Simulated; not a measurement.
# The cost of calculations on BGeOF

BGeOF has 4 atoms, and is taken here as neutral and with spin multiplicity 1. A run at the r²SCAN-D4/def2-SVP level (74 basis functions) needed 3.3 s, on 1 thread of an AMD EPYC (Zen 3).

Neighbour distances: Ge–F 1.82 Å, Ge–O 1.77 Å, B–O 1.25 Å. Single points, run with an electronic-structure code. Hardware for each run: 1 thread of an AMD EPYC (Zen 3).
- r²SCAN-D4 (def2-SVP, 74 functions; no search from other starts): 3.3 s; energy −2276.41877 hartree, HOMO–LUMO gap 1.44 eV
- HF (STO-3G, 33 functions): 0.71 s; energy −2247.97294 hartree

No ratio is drawn from the two times, since the runs differ in settings.

The r²SCAN-D4/def2-SVP run was launched with `dft run input.yaml --threads 1 --pin off --max-ram 2610MiB --events-out events.jsonl --progress --plain --runs-dir runs`.

Times are wall-clock times, each measured once on a shared host, where other jobs can slow it. The times of the program are those of a development build of December 2026. Unless noted, its times include a search for a lower state from other starts. Results belong to these settings; their convergence is not shown here.
